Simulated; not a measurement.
# How long does PBE0 take for C6Fe?

C6Fe has 7 atoms, and is taken here as neutral and with spin multiplicity 1. A run at the PBE0-D4/def2-TZVPD level (270 basis functions) took 10 s, on 4 threads of an Intel Xeon Platinum 8559C (Emerald Rapids), building on an earlier run.

Neighbour distances: Fe–C 1.73 to 2.53 Å, C–C 1.30 to 1.33 Å. Single points, computed with an electronic-structure code. Settings: no search from other starts; started from an earlier run. Each run used 4 threads of an Intel Xeon Platinum 8559C (Emerald Rapids).
- PBE-D4 (def2-TZVPD, 270 functions): 2.4 s; energy −1491.60827 hartree, HOMO–LUMO gap 0.02 eV
- r²SCAN-D4 (def2-TZVPD, 270 functions): 3.9 s; energy −1491.93367 hartree, HOMO–LUMO gap 0.58 eV
- B3LYP-D4 (def2-TZVP, 231 functions): 6.5 s; energy −1492.09734 hartree, HOMO–LUMO gap 2.63 eV
- PBE0-D4 (def2-TZVPD, 270 functions): 10 s; energy −1491.53250 hartree, HOMO–LUMO gap 3.22 eV

No ratio to PBE-D4/def2-TZVPD is drawn for r²SCAN-D4/def2-TZVPD, B3LYP-D4/def2-TZVP or PBE0-D4/def2-TZVPD, because of different settings or a start from an earlier run.

The PBE0-D4/def2-TZVPD run was launched with `dft run in.yaml --threads 4 --pin off --events-out ev --progress --plain --max-ram 4787MiB`.

Times are wall-clock times, each measured once on a host shared with other jobs, which makes it rough. The times of the program are those of a development build of December 2026. Results belong to these settings; their convergence is not shown here.
